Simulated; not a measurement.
# How long does r²SCAN take for NaHg?

The system is a crystal of composition NaHg. A run at the r²SCAN level (4 atoms, 8×8×14 k mesh) finished in 2.3 min, on 1 thread of an Intel Xeon Platinum 8375C (Ice Lake).

Cell: 4 atoms, space group Cmmm, edges of 5.476, 5.476 and 3.572 Å, angles of 90°, 90° and 96.8°, 26.59 Å³ per atom. Single points with forces, stress, bands on a path, DOS, Bader charges, populations and fields on a grid, run with an electronic-structure code. Settings: an 8×8×14 k mesh; no spin polarisation. Hardware for each run: 1 thread of an Intel Xeon Platinum 8375C (Ice Lake).

| Method | Basis | Gap (eV) | Pressure (GPa) | Largest force (eV/Å) | Wall time |
| --- | --- | --- | --- | --- | --- |
| PBE | PAW, 420 eV | none | 0.0 | 0.001 | 78 s |
| r²SCAN | PAW, 500 eV | none | −1.2 | 0.066 | 2.3 min |

No ratio is drawn from the two times, since the runs differ in settings.

The r²SCAN run was launched with `dft run input.yaml --threads 1 --pin off --max-ram 3072MiB --backend cpu --events-out ev --progress --plain --runs-dir out`.

Times are wall-clock times, each measured once on a shared host, where other jobs can slow it. The times of the program are those of a development build of December 2026. The results hold for the settings shown, and need not be converged.
